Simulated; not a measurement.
# How long does CCSD(T) take for LiBSiH2SO?

LiBSiH2SO has 7 atoms, and is taken here as neutral and with spin multiplicity 1. A run at the CCSD(T)/def2-TZVPP level (193 basis functions) finished in 16 s, on 2 threads of an AMD EPYC 9R45 (Zen 5). Every run below took under a minute.

Neighbour distances include: Si–S 2.32 Å, Li–S 2.33 Å, B–Si 1.99 Å, Li–Si 2.41 Å. Single points, run with an electronic-structure code. Settings: def2-TZVPP (193 functions). Each run used 2 threads of an AMD EPYC 9R45 (Zen 5).

| Method | Energy (hartree) | Correlation energy (hartree) | HOMO–LUMO gap (eV) | Wall time | Notes |
| --- | --- | --- | --- | --- | --- |
| PBE-D4 | −796.17806 | – | – | 0.90 s |  |
| r²SCAN-D4 | −796.52019 | – | – | 1.6 s |  |
| B3LYP-D4 | −796.69105 | – | – | 1.1 s |  |
| PBE0-D4 | −796.23970 | – | 4.67 | 1.1 s |  |
| ωB97M-V | −796.55206 | – | – | 3.3 s |  |
| CCSD(T) | −795.49774 | −0.72837 | – | 16 s | 12 frozen orbitals |

With matching settings and hardware, ωB97M-V took about 2.1 times as long as r²SCAN-D4, and CCSD(T) about 10 times.

The CCSD(T) run was launched with `dft run in.yaml --threads 2 --pin off --events-out ev --progress --plain --max-ram 4352MiB`.

Times are wall-clock times, each measured once on a host shared with other jobs, which makes it rough. The program was a development build of December 2026, and later builds may differ in speed. Unless noted, its times include a search for a lower state from other starts. The results hold for the settings shown, and need not be converged.
